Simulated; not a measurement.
# Timings for C9H5ClO3W: PBE, CCSD(T) and more

C9H5ClO3W has 19 atoms, and is taken here as neutral and with spin multiplicity 1. A run at the CCSD(T)/def2-SVP level (243 basis functions) needed 19 s, on one NVIDIA H100 GPU and 2 threads of an AMD EPYC 7R13 (Zen 3), building on an earlier run.

Neighbour distances include: W–C 1.99 to 2.39 Å, C–Cl 1.73 Å, C–O 1.16 Å, C–C 1.42 to 1.43 Å. Single points, computed with an electronic-structure code. Settings: no search from other starts; core potential; started from an earlier run. Each run used one NVIDIA H100 GPU and 2 threads of an AMD EPYC 7R13 (Zen 3).

| Method | Basis | Energy (hartree) | Correlation energy (hartree) | HOMO–LUMO gap (eV) | Dipole (D) | Wall time | Notes |
| --- | --- | --- | --- | --- | --- | --- | --- |
| PBE-D4 | def2-TZVP (479 functions) | −1098.52199 | – | 2.78 | 5.43 | 6.0 s | density fitting; also forces |
| r²SCAN-D4 | def2-TZVP (479 functions) | −1099.00638 | – | 3.00 | – | 6.5 s | density fitting |
| PBE0-D4 | def2-TZVP (479 functions) | −1098.49340 | – | 4.38 | – | 9.5 s | density fitting |
| ωB97X-V | def2-TZVP (479 functions) | −1098.98506 | – | 8.14 | – | 9.5 s | density fitting |
| PBE-QIDH | def2-TZVP (479 functions) | −1098.18102 | – | – | – | 7.0 s | 17 frozen orbitals; density fitting |
| MP2 | def2-TZVP (479 functions) | −1097.24303 | −2.77165 | – | – | 8.0 s | 17 frozen orbitals |
| RPA@PBE | def2-TZVP (479 functions) | −1098.35973 | −4.05531 | – | – | 14 s | 17 frozen orbitals |
| CCSD(T) | def2-SVP (243 functions) | −1095.97554 | −2.34855 | – | – | 19 s | 17 frozen orbitals |

No ratio to PBE-D4/def2-TZVP is drawn for the higher levels, since the runs differ in settings.

The CCSD(T)/def2-SVP run was launched with `dft run in.yaml --threads 2 --pin off --events-out ev --progress --plain --max-ram 32768MiB --backend cuda --devices 0, --max-vram 18GiB`.

Times are wall-clock times, each measured once on a shared host, where other jobs can slow it. Other jobs may have used the GPU too. The program was a development build of December 2026, and later builds may differ in speed. Results belong to these settings; their convergence is not shown here.
